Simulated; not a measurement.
What r²SCAN and PBE0 cost for CH7GeNSi

CH7GeNSi (SMILES [CH3][Ge-]=[NH+][SiH3]) has 11 atoms, and is taken here as neutral and with spin multiplicity 3, which need not be its ground state. A run at the PBE0/def2-TZVPD level (234 basis functions) needed 15 s, on 2 threads of an Arm Neoverse V1.

Neighbour distances include: Ge–N 1.86 Å, Ge–C 2.01 Å, Si–N 1.75 Å, Si–H 1.49 Å. Single point, computed with an electronic-structure code. Settings: def2-TZVPD (234 functions); unrestricted. PBE0 took 15 s on 2 threads of an Arm Neoverse V1. Result: energy −2463.04554 hartree.

Another geometry was used too. Neighbour distances include: Ge–N 1.84 Å, Ge–C 2.03 Å, Si–N 1.74 Å, Si–H 1.47 Å. Single point, computed with an electronic-structure code. Settings: def2-SVP (113 functions); unrestricted; no search from other starts. r²SCAN-D4 took 4.8 s on 2 threads of an Arm Neoverse V1. Result: energy −2462.98072 hartree.

The PBE0/def2-TZVPD run was launched with:
    dft run input.yaml --threads 2 --pin off --max-ram 4350MiB --events-out events.jsonl --progress --plain --runs-dir runs

Each time is the wall time of a single run on a host shared with other jobs, which makes it rough. The times of the program are those of a development build of December 2026. Unless noted, its times include a search for a lower state from other starts. The results hold for the settings shown, and need not be converged.
